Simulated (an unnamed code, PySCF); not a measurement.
How long does PBE0 take for C3H5FO2Si?

C3H5FO2Si (SMILES O[SiH2]OC1=CC1F) has 12 atoms, and is taken here as neutral and with spin multiplicity 1. An NMR calculation at the PBE0/pcSseg-1 level (151 basis functions) finished in 28 s in PySCF, on 1 thread of an Arm Neoverse N1.

Neighbour distances include: Si–O 1.61 to 1.66 Å, C–F 1.39 Å, C–O 1.30 Å, C–C 1.31 to 1.49 Å. Single points, run with the unnamed code. Each run used 2 threads of an Intel Xeon.

Method     Basis                     Energy (hartree)  Notes
r²SCAN-D4  def2-SVP (127 functions)  −656.50275        no search from other starts
HF         STO-3G (44 functions)     −646.36153

Neighbour distances include: Si–O 1.61 to 1.66 Å, C–F 1.39 Å, C–O 1.30 Å, C–C 1.31 to 1.49 Å. NMR calculation with field gradients, computed with PySCF 2.14.0 (with in-house routines). Settings: pcSseg-1 (151 functions); density fitting. PBE0 took 28 s on 1 thread of an Arm Neoverse N1. Result: mean C shielding 85.4 ppm, mean H shielding 27.12 ppm, HOMO–LUMO gap 8.06 eV.

The r²SCAN-D4/def2-SVP run was launched with:
    dft run input.yaml --threads 2 --pin off --max-ram 4350MiB --events-out events.jsonl --progress --plain --runs-dir runs

Times are wall-clock times, each measured once on a shared host, where other jobs can slow it. Results belong to these settings; their convergence is not shown here.
